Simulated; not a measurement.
# CH3Cl2NOW: results and run times by method

CH3Cl2NOW (SMILES C[N]=[W](=[O])([Cl])[Cl]) has 9 atoms, and is taken here as neutral and with spin multiplicity 1. A run at the CCSD(T)/def2-TZVPP level (275 basis functions) took 10 min, on 4 threads of an Arm Neoverse V2.

Neighbour distances include: W–Cl 2.27 Å, W–O 1.70 Å, W–N 1.74 Å, C–N 1.42 Å. Single points, run with an electronic-structure code. Settings: core potential. Hardware for each run: 4 threads of an Arm Neoverse V2.

| Method | Basis | Energy (hartree) | Correlation energy (hartree) | HOMO–LUMO gap (eV) | Dipole (D) | Wall time | Notes |
| --- | --- | --- | --- | --- | --- | --- | --- |
| LDA | def2-TZVPP (275 functions) | −1153.29544 | – | 3.48 | – | 1.8 s |  |
| revPBE-D4 | def2-TZVPP (275 functions) | −1157.58956 | – | 3.58 | – | 3.0 s |  |
| B97M-V | def2-TZVPP (275 functions) | −1157.43191 | – | 4.00 | – | 14 s |  |
| r²SCAN-D4 | def2-TZVPP (275 functions) | −1157.59866 | – | 3.90 | 2.55 | 7.5 s | also forces |
| HSE06-D4 | def2-TZVPP (275 functions) | −1157.17366 | – | 4.83 | – | 5.5 s |  |
| PBE0-D4 | def2-TZVPP (275 functions) | −1157.19770 | – | 5.60 | – | 5.0 s |  |
| r²SCAN0-D4 | def2-TZVPP (275 functions) | −1157.48622 | – | 5.84 | – | 8.5 s |  |
| PBE-QIDH | def2-TZVPP (275 functions) | −1156.90581 | – | – | – | 10 s | 13 frozen orbitals |
| MP2 | def2-QZVPP (482 functions) | −1156.27375 | −1.66546 | – | – | 30 s | 13 frozen orbitals |
| RPA@PBE | def2-TZVPP (275 functions) | −1156.71817 | −2.23798 | – | – | 9.0 s | 13 frozen orbitals |
| CCSD(T) | def2-TZVPP (275 functions) | −1156.14785 | −1.57386 | – | – | 10 min | 13 frozen orbitals |

With matching settings and hardware, PBE-QIDH/def2-TZVPP took about 5.7 times as long as LDA/def2-TZVPP, RPA@PBE/def2-TZVPP about 5.1 times and CCSD(T)/def2-TZVPP about 350 times. No ratio to LDA/def2-TZVPP is drawn for r²SCAN-D4/def2-TZVPP or MP2/def2-QZVPP, since the runs differ in settings.

The CCSD(T)/def2-TZVPP run was launched with `dft run in.yaml --threads 4 --pin off --events-out ev --progress --plain --max-ram 11315MiB`.

Each time is the wall time of a single run on a shared host, where other jobs can slow it. The program was a development build of December 2026, and later builds may differ in speed. Unless noted, its times include a search for a lower state from other starts. The results hold for the settings shown, and need not be converged.
